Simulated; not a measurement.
# Timings for C6H12Ge: PBE, PBE0 and more

C6H12Ge has 19 atoms, and is taken here with a charge of −1 and with spin multiplicity 2. A run at the PBE0-D4/def2-TZVPD level (384 basis functions) finished in 79 s, on 4 threads of an Arm Neoverse V2. Every run below took under five minutes.

Neighbour distances: Ge–C 1.99 Å, C–C 1.35 to 1.49 Å, Ge–H 1.55 Å, C–H 1.10 to 1.11 Å. Single points, computed with an electronic-structure code. Settings: def2-TZVPD (384 functions); unrestricted; no search from other starts. Each run used 4 threads of an Arm Neoverse V2.
- PBE-D4 (started from an earlier run): 32 s; energy −2312.23802 hartree
- HF (started from an earlier run): 57 s; energy −2309.52549 hartree
- PBE0-D4: 79 s; energy −2312.31396 hartree

No ratio to PBE-D4 is drawn for PBE0-D4, since the runs differ in settings. The highest filled level lies above zero in at least one run, where the extra charge is then held only by the finite basis.

The PBE0-D4 run was launched with `dft run in.yaml --threads 4 --pin off --events-out ev --progress --plain --max-ram 8704MiB`.

Each time is the wall time of a single run on a shared host, where other jobs can slow it. The times of the program are those of a development build of December 2026. Results belong to these settings; their convergence is not shown here.
